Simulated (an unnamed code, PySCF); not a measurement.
# How long does CCSD(T) take for C2H10OSi2?

C2H10OSi2 (SMILES C[SiH2]O[SiH2]C) has 15 atoms, and is taken here as neutral and with spin multiplicity 1. A run at the CCSD(T)/def2-TZVPP level (317 basis functions) finished in 16 s in the unnamed code, on one NVIDIA H100 GPU and 2 threads of an AMD EPYC 7R13 (Zen 3).

Neighbour distances: Si–O 1.64 Å, Si–C 1.86 Å, Si–H 1.49 Å, C–H 1.09 Å. Single points, computed with the unnamed code.

| Method | Basis | Energy (hartree) | Correlation energy (hartree) | HOMO–LUMO gap (eV) | Dipole (D) | Wall time | Hardware | Notes |
| --- | --- | --- | --- | --- | --- | --- | --- | --- |
| LDA | def2-TZVPP (317 functions) | −732.96262 | – | 6.33 | – | 9.5 s | 1 × NVIDIA H100 + 2 threads, AMD EPYC 7R13 (Zen 3) |  |
| revPBE-D4 | def2-TZVPP (317 functions) | −736.48206 | – | 6.63 | – | 12 s | 1 × NVIDIA H100 + 2 threads, AMD EPYC 7R13 (Zen 3) |  |
| B97M-V | def2-TZVPP (317 functions) | −736.46756 | – | 7.17 | – | 9.5 s | 1 × NVIDIA H100 + 2 threads, AMD EPYC 7R13 (Zen 3) |  |
| r²SCAN-D4 | def2-TZVPP (317 functions) | −736.49371 | – | 7.28 | 0.55 | 8.5 s | 1 × NVIDIA H100 + 2 threads, AMD EPYC 7R13 (Zen 3) | also forces |
| HSE06-D4 | def2-TZVPP (317 functions) | −736.18715 | – | 8.02 | – | 11 s | 1 × NVIDIA H100 + 2 threads, AMD EPYC 7R13 (Zen 3) |  |
| PBE0-D4 | def2-TZVPP (317 functions) | −736.21020 | – | 8.79 | – | 12 s | 1 × NVIDIA H100 + 2 threads, AMD EPYC 7R13 (Zen 3) |  |
| r²SCAN0-D4 | def2-TZVPP (317 functions) | −736.47269 | – | 9.26 | – | 14 s | 1 × NVIDIA H100 + 2 threads, AMD EPYC 7R13 (Zen 3) |  |
| PBE-QIDH | def2-TZVPP (317 functions) | −736.01756 | – | – | – | 17 s | 1 × NVIDIA H100 + 2 threads, AMD EPYC 7R13 (Zen 3) | 13 frozen orbitals |
| MP2 | def2-QZVPP (611 functions) | −735.42681 | −0.90177 | – | – | 20 s | 1 × NVIDIA H100 + 2 threads, AMD EPYC 7R13 (Zen 3) | 13 frozen orbitals |
| RPA@HF | 6-31++G** (158 functions) | −735.20406 | −0.82369 | – | – | 5.5 s | 2 threads, AMD EPYC 7R13 (Zen 3) | 13 frozen orbitals; unrestricted |
| CCSD(T) | def2-TZVPP (317 functions) | −735.43384 | −0.93558 | – | – | 16 s | 1 × NVIDIA H100 + 2 threads, AMD EPYC 7R13 (Zen 3) | 13 frozen orbitals |

No ratio to LDA/def2-TZVPP is drawn for the higher levels, because of different hardware or settings or a GPU on a shared host. A busy host probably lengthened several of these runs.

Another geometry was used too. Neighbour distances: Si–O 1.66 Å, Si–C 1.87 Å, Si–H 1.49 to 1.50 Å, C–H 1.10 Å. NMR calculations, run with PySCF 2.14.0 (with in-house routines). Settings: pcSseg-1 (149 functions); density fitting. Each run used 1 thread of an Arm Neoverse V1.

| Method | Mean C shielding (ppm) | Mean H shielding (ppm) | HOMO–LUMO gap (eV) |
| --- | --- | --- | --- |
| PBE | 178.9 | 28.90 | 6.71 |
| PBE0 | 183.5 | 29.07 | 9.04 |

The CCSD(T)/def2-TZVPP run was launched with `dft run in.yaml --threads 2 --pin off --events-out ev --progress --plain --max-ram 32768MiB --backend cuda --devices 0, --max-vram 18GiB`.

Each time is the wall time of a single run on a shared host, where other jobs can slow it. Other jobs may have used the GPU too. The unnamed code was a development build of December 2026, and later builds may differ in speed. Unless noted, its times include a search for a lower state from other starts. Results belong to these settings; their convergence is not shown here.
